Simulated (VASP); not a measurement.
# How long does r²SCAN take for F?

The system is a crystal of composition F. A run at the r²SCAN level (1 atom, 20×20×20 k mesh) needed 82 s in VASP, with 1 MPI rank on an AMD EPYC (Zen 5). Every run below took under five minutes.

Cell: 1 atom, space group Im-3m, edges of 2.290 Å, angles of 109.5°, 9.24 Å³ per atom. Single points, computed with VASP 6.6.1. Settings: a 20×20×20 k mesh; no spin polarisation. Hardware for each run: 1 MPI rank on an AMD EPYC (Zen 5).
- PBEsol (plane waves to 600 eV with PAW (F); symmetry off; also fields on a grid): 3.0 min; no gap, pressure −0.6 GPa
- r²SCAN (plane waves to 660 eV with PAW (F)): 82 s; no gap, pressure −0.8 GPa

No cost ratio is given, since the runs differ in settings. The time of r²SCAN includes a first step with PBE, which took 16 s.

Each step of the r²SCAN run was launched with `mpirun -np 1 vasp_std > vasp.out`.

Times are wall-clock times, each measured once on a shared host, where other jobs can slow it. Results belong to these settings; their convergence is not shown here.
